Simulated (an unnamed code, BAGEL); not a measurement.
# What HF and ωB97X-V cost for B2PH3SO

B2PH3SO (SMILES B1OBSP1) has 8 atoms, and is taken here as neutral and with spin multiplicity 3, which need not be its ground state. A run at the ωB97X-V/def2-mTZVPP level (131 basis functions) needed 56 s in the unnamed code, on 2 threads of an Arm Neoverse V1. Every run below took under a minute.

Neighbour distances include: P–S 2.14 Å, B–S 1.80 Å, B–P 1.93 Å, B–O 1.36 to 1.38 Å. Single point with forces, computed with the unnamed code. Settings: def2-mTZVPP (131 functions); unrestricted; density fitting. ωB97X-V took 56 s on 2 threads of an Arm Neoverse V1. Result: energy −866.13229 hartree, dipole 3.08 D.

Neighbour distances include: P–S 2.14 Å, B–S 1.80 Å, B–P 1.93 Å, B–O 1.36 to 1.38 Å. Single point, computed with BAGEL 1.2.2. Settings: def2-SVP (93 functions); unrestricted; density fitting with qzvpp-jkfit. HF took 7.8 s on 1 thread of an Arm Neoverse V2. Result: energy −863.87734 hartree, dipole 3.75 D.

The ωB97X-V/def2-mTZVPP run was launched with `dft run in.yaml --threads 2 --pin off --events-out ev --progress --plain --max-ram 4352MiB`.

Each time is the wall time of a single run on a host shared with other jobs, which makes it rough. The unnamed code was a development build of December 2026, and later builds may differ in speed. Unless noted, its times include a search for a lower state from other starts. The results hold for the settings shown, and need not be converged.
